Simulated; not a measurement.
# What PBE and r²SCAN cost for LiZnN

The system is a crystal of composition LiZnN. A relaxation of cell and atoms at the r²SCAN level (3 atoms, 12×12×12 k mesh) took 32 s, on 1 thread of an Intel Xeon Platinum 8375C (Ice Lake). Every run below took under a minute.

Starting cell: 3 atoms, space group F-43m, edges of 3.477 Å, angles of 60°, 9.91 Å³ per atom. Relaxations of cell and atoms, computed with an electronic-structure code. Settings: a 12×12×12 k mesh; no spin polarisation.
- PBE (plane waves to 420 eV with PAW): 12 s on 1 thread of an Intel Xeon Platinum 8488C (Sapphire Rapids); relaxed volume 9.93 Å³/atom, gap 0.54 eV
- r²SCAN (plane waves to 500 eV with PAW): 32 s on 1 thread of an Intel Xeon Platinum 8375C (Ice Lake); relaxed volume 9.59 Å³/atom, gap 1.05 eV

No cost ratio is given, since the runs differ in hardware and settings.

The r²SCAN run was launched with `dft run input.yaml --threads 1 --pin off --max-ram 2560MiB --backend cpu --events-out ev --progress --plain --runs-dir out`.

Times are wall-clock times, each measured once on a shared host, where other jobs can slow it. The program was a development build of December 2026, and later builds may differ in speed. Gaps are read on the k mesh, which can miss the band edges. Results belong to these settings; their convergence is not shown here.
